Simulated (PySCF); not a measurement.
# AlH6F3: results and run times by method

AlH6F3 has 10 atoms, and is taken here as neutral and with spin multiplicity 1. An NMR calculation at the PBE0/pcSseg-2 level (235 basis functions) finished in 20 s in PySCF, on 1 thread of an Arm Neoverse V2. Every run below took under a minute.

Neighbour distances: Al–F 1.68 to 2.06 Å, Al–H 1.56 Å, F–H 0.95 Å, H–H 0.76 Å. No bond of normal length joins AlH2F3, H2 and H2, which come within 2.42 Å. TDDFT calculation with polarisability, run with PySCF 2.14.0 (with in-house routines). Settings: def2-SVPD (141 functions); density fitting. CAM-B3LYP (6 singlets and 2 triplets) took 12 s on 1 thread of an Arm Neoverse V2. Result: lowest singlet excitation 8.77 eV, HOMO–LUMO gap 11.57 eV.

The geometry is the same as above. NMR calculation with field gradients, computed with PySCF 2.14.0 (with in-house routines). Settings: pcSseg-2 (235 functions); density fitting. PBE0 took 20 s on 1 thread of an Arm Neoverse V2. Result: mean H shielding 25.70 ppm, HOMO–LUMO gap 9.45 eV.

Each time is the wall time of a single run on a shared host, where other jobs can slow it. Results belong to these settings; their convergence is not shown here.
